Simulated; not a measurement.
# What PBE and HSE06 cost for ZnAl47N47

The system is a supercell of composition ZnAl47N47 with a charge of −1 per cell. A run at the HSE06 level (95 atoms, 1×1×1 shifted k mesh) took 12 min, on 7 threads of an Arm Neoverse V2.

Cell: 95 atoms, edges of 9.341, 10.787 and 9.967 Å, angles of 90°, 10.57 Å³ per atom. Single points with forces, populations and analysis of states, computed with an electronic-structure code. Settings: a 1×1×1 shifted k mesh; spin-polarised; symmetry off.

| Method | Basis | Gap (eV) | Largest force (eV/Å) | Net moment (μB) | Wall time | Hardware |
| --- | --- | --- | --- | --- | --- | --- |
| PBE | PAW, 420 eV | 0.80 | 0.179 | 1.00 | 7.2 s | 1 × NVIDIA H100 + 4 threads, AMD EPYC 7R13 (Zen 3) |
| r²SCAN | PAW, 500 eV | 1.24 | 0.180 | 1.00 | 12 s | 1 × NVIDIA H100 + 4 threads, AMD EPYC 7R13 (Zen 3) |
| HSE06 | PAW, 420 eV | 1.60 | 0.218 | 1.00 | 12 min | 7 threads, Arm Neoverse V2 |

No ratio to PBE is drawn for r²SCAN or HSE06, since the runs differ in hardware or settings. From PBE to HSE06 the gap goes from 0.80 to 1.60 eV.

The r²SCAN run was launched with `dft run in.yaml --threads 4 --pin off --max-ram 42750MiB --runs-dir r --events-out ev --progress --plain --backend cuda --devices 0, --max-vram 37GiB`.

Each time is the wall time of a single run on a host shared with other jobs, which makes it rough. Other jobs may have used the GPU too. The times of the program are those of a development build of December 2026. With spin, its times can include a search for a lower state. Gaps lie between the cell's highest filled and lowest empty level on the k mesh. Some runs may not have reached the lowest state. Results belong to these settings; their convergence is not shown here.
